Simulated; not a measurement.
# Timings for RuB: PBE, CCSDT(Q) and more

RuB has 2 atoms, and is taken here as neutral and with spin multiplicity 2. A run at the CCSDT(Q)/def2-TZVPP level (87 basis functions) took 27 s, on one NVIDIA H100 GPU and 2 threads of an AMD EPYC 7R13 (Zen 3). Every run below took under a minute.

Neighbour distances: Ru–B 1.76 Å. Single points, run with an electronic-structure code. Settings: def2-TZVPP (87 functions); core potential.

| Method | Energy (hartree) | Correlation energy (hartree) | Dipole (D) | Wall time | Hardware | Notes |
| --- | --- | --- | --- | --- | --- | --- |
| PBE | −119.62458 | – | – | 16 s | 1 thread, AMD EPYC 7R13 (Zen 3) | unrestricted |
| r²SCAN | −119.65286 | – | 3.50 | 54 s | 1 thread, AMD EPYC 7R13 (Zen 3) | unrestricted; also forces |
| HF | −118.68370 | – | – | 13 s | 1 thread, AMD EPYC 7R13 (Zen 3) | unrestricted |
| B3LYP | −119.66863 | – | – | 4.6 s | 1 thread, AMD EPYC 7R13 (Zen 3) | unrestricted |
| r²SCAN0 | −119.59346 | – | – | 12 s | 1 thread, AMD EPYC 7R13 (Zen 3) | unrestricted |
| ωB97M-V | −119.52869 | – | 3.78 | 23 s | 1 thread, AMD EPYC 7R13 (Zen 3) | unrestricted; also forces |
| B2PLYP | −119.43318 | – | – | 9.0 s | 1 thread, AMD EPYC 7R13 (Zen 3) | 5 frozen orbitals; unrestricted |
| RPA@PBE | −119.22224 | −0.57851 | – | 18 s | 1 thread, AMD EPYC 7R13 (Zen 3) | 5 frozen orbitals; unrestricted |
| CCSD(T) | −119.07812 | −0.41879 | – | 55 s | 1 × NVIDIA H100 + 2 threads, AMD EPYC 7R13 (Zen 3) | 5 frozen orbitals; restricted open-shell; also forces |
| CCSDT(Q) | −119.07954 | −0.42020 | – | 27 s | 1 × NVIDIA H100 + 2 threads, AMD EPYC 7R13 (Zen 3) | 5 frozen orbitals; restricted open-shell |

No ratio to PBE is drawn for the higher levels, because of different hardware or settings or searches for a lower state. ⟨S²⟩ of the unrestricted determinant reaches 1.97, against 0.75 for a pure spin state. CCSDT(Q) lies 1.42 millihartree below CCSD(T). The T1 diagnostic reaches 0.048, so coupled cluster is less dependable here than usual. A busy host probably lengthened the run of CCSD(T).

The CCSDT(Q) run was launched with `dft run in.yaml --threads 2 --pin off --events-out ev --progress --plain --max-ram 24576MiB --backend cuda --devices 0, --max-vram 18GiB`.

Times are wall-clock times, each measured once on a host shared with other jobs, which makes it rough. Other jobs may have used the GPU too. The program was a development build of December 2026, and later builds may differ in speed. Unless noted, its times include a search for a lower state from other starts. The results hold for the settings shown, and need not be converged.
